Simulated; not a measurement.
# What PBE and PBE-QIDH cost for CH2Se

CH2Se has 4 atoms, and is taken here with a charge of −1 and with spin multiplicity 2. A run at the PBE-QIDH/def2-TZVP level (91 basis functions) needed 8.5 s, on 4 threads of an Arm Neoverse V1.

Neighbour distances: C–Se 1.74 Å, C–H 1.09 Å. Single points with forces, computed with an electronic-structure code. Settings: unrestricted. Hardware for each run: 4 threads of an Arm Neoverse V1.

| Method | Basis | Energy (hartree) | Wall time | Notes |
| --- | --- | --- | --- | --- |
| PBE | def2-mTZVP (61 functions) | −2440.41578 | 1.5 s |  |
| PBE-QIDH | def2-TZVP (91 functions) | −2440.19100 | 8.5 s | 10 frozen orbitals |

No ratio is drawn from the two times, since the runs differ in settings.

Another geometry was used too. Neighbour distances: C–Se 1.75 Å, C–H 1.10 Å. Single point, run with an electronic-structure code. Settings: def2-TZVPD (112 functions); unrestricted; no search from other starts. PBE0 took 4.2 s on 1 thread of an Intel Xeon Platinum 8259CL (Cascade Lake). Result: energy −2440.52498 hartree.

The PBE-QIDH/def2-TZVP run was launched with `dft run in.yaml --threads 4 --pin off --events-out ev --progress --plain --max-ram 10444MiB`.

Each time is the wall time of a single run on a shared host, where other jobs can slow it. The program was a development build of December 2026, and later builds may differ in speed. Unless noted, its times include a search for a lower state from other starts. The results hold for the settings shown, and need not be converged.
